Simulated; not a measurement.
# BSiH6O at 6 levels of theory: results, times and hardware

BSiH6O has 9 atoms, and is taken here with a charge of +1 and with spin multiplicity 1. A run at the CCSD(T)/def2-TZVPP level (188 basis functions) took 34 s, on 2 threads of an Arm Neoverse V2. Every run below took under a minute.

Neighbour distances include: Si–O 1.59 Å, B–Si 2.02 Å, Si–H 1.48 Å, O–H 0.96 Å. No bond of normal length joins BSiH4O and H2, which come within 2.06 Å. Single points, run with an electronic-structure code. Settings: def2-TZVPP (188 functions). Each one ran with 2 threads of an Arm Neoverse V2.
- PBE-D4: 1.6 s; energy −392.61870 hartree
- r²SCAN-D4: 3.5 s; energy −392.81548 hartree
- B3LYP-D4: 2.3 s; energy −392.94377 hartree
- PBE0-D4: 2.5 s; energy −392.65800 hartree, HOMO–LUMO gap 6.50 eV
- ωB97M-V: 8.0 s; energy −392.82703 hartree
- CCSD(T) (7 frozen orbitals): 34 s; energy −392.25371 hartree, correlation energy −0.51929 hartree

At the same numerical settings on the same kind of machine, r²SCAN-D4 took about 2.1 times as long as PBE-D4, ωB97M-V about 4.9 times and CCSD(T) about 21 times.

The CCSD(T) run was launched with `dft run in.yaml --threads 2 --pin off --events-out ev --progress --plain --max-ram 4352MiB`.

Each time is the wall time of a single run on a host shared with other jobs, which makes it rough. The times of the program are those of a development build of December 2026. Unless noted, its times include a search for a lower state from other starts. The results hold for the settings shown, and need not be converged.
